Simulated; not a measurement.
# The cost of calculations on Hf3N2O3

The system is a crystal of composition Hf3N2O3. A run at the HSE06 level (16 atoms, 4×4×2 k mesh) finished in 2.1 min, on one NVIDIA H100 GPU and 2 threads of an AMD EPYC 7R13 (Zen 3).

Cell: 16 atoms, space group Cm, edges of 5.648, 5.648 and 10.609 Å, angles of 90.6°, 90.6° and 41.3°, 13.97 Å³ per atom. Single points with forces, stress and bands on a path, run with an electronic-structure code. Settings: no spin polarisation. Hardware for each run: one NVIDIA H100 GPU and 2 threads of an AMD EPYC 7R13 (Zen 3).

| Method | Basis | k mesh | Gap (eV) | Pressure (GPa) | Largest force (eV/Å) | Wall time | Notes |
| --- | --- | --- | --- | --- | --- | --- | --- |
| PBE | PAW, 420 eV | 8×8×4 | 3.25 | 4.0 | 0.117 | 22 s |  |
| r²SCAN | PAW, 500 eV | 8×8×4 | 3.70 | 0.0 | 0.002 | 12 s | also fields on a grid |
| HSE06 | PAW, 420 eV | 4×4×2 | 4.57 | 0.2 | 0.088 | 2.1 min |  |
| PBE0 | PAW, 420 eV | 4×4×2 | 5.31 | 0.3 | 0.084 | 2.0 min | also fields on a grid |

No ratio to PBE is drawn for r²SCAN, HSE06 or PBE0, since the runs differ in settings.

Starting cell: 16 atoms, space group Cm, edges of 5.646, 5.646 and 10.612 Å, angles of 90.4°, 90.4° and 42.2°, 14.19 Å³ per atom. Relaxation of cell and atoms, run with an electronic-structure code. Settings: plane waves to 500 eV with PAW; a 6×6×2 k mesh; no spin polarisation. r²SCAN took 40 s on one NVIDIA H100 GPU and 2 threads of an AMD EPYC 7R13 (Zen 3). Result: relaxed volume 13.92 Å³/atom, gap 3.61 eV.

Each time is the wall time of a single run on a shared host, where other jobs can slow it. Other jobs may have used the GPU too. The program was a development build of December 2026, and later builds may differ in speed. Gaps are read on the k mesh, which can miss the band edges. Results belong to these settings; their convergence is not shown here.
